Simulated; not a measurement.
# The cost of calculations on C5CrN6O

C5CrN6O has 13 atoms, and is taken here with a charge of −3 and with spin multiplicity 4, which need not be its ground state. A run at the MP2/def2-SVPD level (277 basis functions) needed 24 s, on 6 threads of an Intel Xeon at 2.7 GHz, building on an earlier run. Every run below took under a minute.

Neighbour distances: Cr–N 1.89 Å, Cr–C 2.09 to 2.13 Å, N–O 1.22 Å, C–N 1.19 Å. Single points, computed with an electronic-structure code. Settings: unrestricted; no search from other starts; started from an earlier run. Hardware for each run: 6 threads of an Intel Xeon at 2.7 GHz.
- PBE-D4 (def2-SVP, 199 functions): 4.5 s; energy −1637.07914 hartree
- r²SCAN-D4 (def2-SVP, 199 functions): 9.5 s; energy −1637.61697 hartree
- HF (def2-SVP, 199 functions): 9.0 s; energy −1633.35726 hartree
- PBE0-D4 (def2-SVP, 199 functions): 10 s; energy −1637.04617 hartree
- r²SCANh-D4 (def2-SVP, 199 functions): 13 s; energy −1637.55080 hartree
- MP2 (def2-SVPD, 277 functions; 17 frozen orbitals): 24 s; energy −1635.55022 hartree, correlation energy −2.13096 hartree

No ratio to PBE-D4/def2-SVP is drawn for the higher levels, because of different settings or a start from an earlier run. The highest filled level lies above zero in at least one run, where the extra charge is then held only by the finite basis. ⟨S²⟩ of the unrestricted determinant reaches 4.82, against 3.75 for a pure spin state.

The MP2/def2-SVPD run was launched with `dft run in.yaml --threads 6 --pin off --events-out ev --progress --plain --max-ram 7833MiB`.

Times are wall-clock times, each measured once on a host shared with other jobs, which makes it rough. The times of the program are those of a development build of December 2026. The results hold for the settings shown, and need not be converged.
